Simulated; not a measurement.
# What PBE0 and CCSD(T) cost for BeSiH3OF

BeSiH3OF (SMILES O[SiH2][Be][F]) has 7 atoms, and is taken here as neutral and with spin multiplicity 1. A run at the CCSD(T)/def2-TZVPP level (165 basis functions) needed 25 s, on 2 threads of an Intel Xeon at 2.7 GHz.

Neighbour distances include: Si–O 1.68 Å, Be–Si 2.17 Å, Be–F 1.39 Å, Si–H 1.50 Å. Single points, computed with an electronic-structure code. Hardware for each run: 2 threads of an Intel Xeon at 2.7 GHz.
- PBE0 (def2-TZVPD, 172 functions; also forces): 2.8 s; energy −480.98740 hartree, HOMO–LUMO gap 6.90 eV, dipole 1.95 D
- CCSD(T) (def2-TZVPP, 165 functions; 7 frozen orbitals): 25 s; energy −480.56281 hartree, correlation energy −0.73098 hartree

No cost ratio is given, since the runs differ in settings.

The CCSD(T)/def2-TZVPP run was launched with `dft run input.yaml --threads 2 --pin off --max-ram 4350MiB --events-out events.jsonl --progress --plain --runs-dir runs`.

Times are wall-clock times, each measured once on a host shared with other jobs, which makes it rough. The program was a development build of December 2026, and later builds may differ in speed. Unless noted, its times include a search for a lower state from other starts. Results belong to these settings; their convergence is not shown here.
